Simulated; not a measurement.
# The cost of calculations on C4H9BSi

C4H9BSi (SMILES BC=CC(=C)[SiH3]) has 15 atoms, and is taken here as neutral and with spin multiplicity 1. A run at the CCSD(T)/def2-SVP level (133 basis functions) took 24 s, on 2 threads of an Intel Xeon at 2.7 GHz. Every run below took under a minute.

Neighbour distances include: Si–C 1.90 Å, C–C 1.35 to 1.46 Å, B–C 1.54 Å, Si–H 1.49 Å. Single points, run with an electronic-structure code. Each one ran with 2 threads of an Intel Xeon at 2.7 GHz.

| Method | Basis | Energy (hartree) | Correlation energy (hartree) | Wall time | Notes |
| --- | --- | --- | --- | --- | --- |
| MP2 | def2-TZVPP (323 functions) | −471.21848 | −0.86753 | 19 s | 10 frozen orbitals |
| CCSD(T) | def2-SVP (133 functions) | −470.86629 | −0.81507 | 24 s | 10 frozen orbitals |

No ratio is drawn from the two times, since the runs differ in settings.

Another geometry was used too. Neighbour distances include: Si–C 1.90 Å, C–C 1.33 to 1.46 Å, B–C 1.53 Å, Si–H 1.46 to 1.47 Å. Single point, computed with an electronic-structure code. Settings: def2-SVP (133 functions); no search from other starts. r²SCAN-D4 took 2.2 s on 2 threads of an Intel Xeon at 2.7 GHz. Result: energy −471.72904 hartree, HOMO–LUMO gap 3.65 eV.

The CCSD(T)/def2-SVP run was launched with `dft run input.yaml --threads 2 --pin off --max-ram 5220MiB --events-out events.jsonl --progress --plain --runs-dir runs`.

Times are wall-clock times, each measured once on a host shared with other jobs, which makes it rough. The program was a development build of December 2026, and later builds may differ in speed. Unless noted, its times include a search for a lower state from other starts. Results belong to these settings; their convergence is not shown here.
